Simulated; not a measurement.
# Timings for Co2O2: PBE, RPA@PBE and more

Co2O2 has 4 atoms, and is taken here as neutral and with spin multiplicity 5, which need not be its ground state. A run at the RPA@PBE/def2-TZVP level (152 basis functions) took 9.5 s, on 4 threads of an Arm Neoverse V1, building on an earlier run.

Neighbour distances: Co–Co 2.34 Å, Co–O 1.79 to 1.80 Å. Single points, run with an electronic-structure code. Settings: def2-TZVP (152 functions); unrestricted; no search from other starts; started from an earlier run. Each one ran with 4 threads of an Arm Neoverse V1.

| Method | Energy (hartree) | Correlation energy (hartree) | Wall time | Notes |
| --- | --- | --- | --- | --- |
| PBE-D4 | −2915.48285 | – | 11 s |  |
| r²SCAN-D4 | −2915.97646 | – | 25 s |  |
| HF | −2912.49019 | – | 13 s |  |
| BHLYP-D4 | −2915.85087 | – | 34 s |  |
| HSE06-D4 | −2915.39885 | – | 20 s |  |
| PBE0-D4 | −2915.41540 | – | 22 s |  |
| PBE-QIDH | −2915.00813 | – | 42 s | 12 frozen orbitals |
| RPA@PBE | −2914.54963 | −2.58405 | 9.5 s | 12 frozen orbitals |

No ratio to PBE-D4 is drawn for the higher levels, because of a start from an earlier run. ⟨S²⟩ of the unrestricted determinant reaches 6.88, against 6.00 for a pure spin state.

The RPA@PBE run was launched with `dft run in.yaml --threads 4 --pin off --events-out ev --progress --plain --max-ram 3916MiB`.

Times are wall-clock times, each measured once on a shared host, where other jobs can slow it. The times of the program are those of a development build of December 2026. The results hold for the settings shown, and need not be converged.
